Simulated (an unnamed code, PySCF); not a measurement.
# C8H5F at 5 levels of theory: results, times and hardware

C8H5F (SMILES C#Cc1ccc(F)cc1) has 14 atoms, and is taken here as neutral and with spin multiplicity 1. A run at the CCSD(T)/def2-SVP level (151 basis functions) took 47 s in the unnamed code, on 4 threads of an Arm Neoverse V1.

Neighbour distances: C–F 1.35 Å, C–C 1.20 to 1.42 Å, C–H 1.05 to 1.08 Å. NMR calculations, computed with PySCF 2.14.0 (with in-house routines). Settings: density fitting. Hardware for each run: 1 thread of an AMD EPYC 7B13 (Zen 3).
- BP86 (IGLO-II, 228 functions): mean C shielding 62.9 ppm, mean H shielding 25.74 ppm, HOMO–LUMO gap 4.05 eV
- PBE0 (pcSseg-1, 178 functions): mean C shielding 62.3 ppm, mean H shielding 25.07 ppm, HOMO–LUMO gap 5.88 eV

Another geometry was used too. Neighbour distances: C–F 1.34 Å, C–C 1.22 to 1.43 Å, C–H 1.07 to 1.09 Å. Single points, run with the unnamed code. Each one ran with 4 threads of an Arm Neoverse V1.
- MP2 (def2-TZVPP, 349 functions; 9 frozen orbitals): 13 s; energy −406.85710 hartree, correlation energy −1.47803 hartree
- CCSD(T) (def2-SVP, 151 functions; 9 frozen orbitals): 47 s; energy −406.21363 hartree, correlation energy −1.29420 hartree

No cost ratio is given, since the runs differ in settings.

Neighbour distances: C–F 1.35 Å, C–C 1.20 to 1.42 Å, C–H 1.05 to 1.08 Å. Single point, run with the unnamed code. Settings: def2-SVP (151 functions); no search from other starts. r²SCAN-D4 took 1.9 s on 4 threads of an Arm Neoverse V1. Result: energy −407.10569 hartree.

The CCSD(T)/def2-SVP run was launched with `dft run input.yaml --threads 4 --pin off --max-ram 7830MiB --events-out events.jsonl --progress --plain --runs-dir runs`.

Times are wall-clock times, each measured once on a host shared with other jobs, which makes it rough. The times of the unnamed code are those of a development build of December 2026. Unless noted, its times include a search for a lower state from other starts. The results hold for the settings shown, and need not be converged.
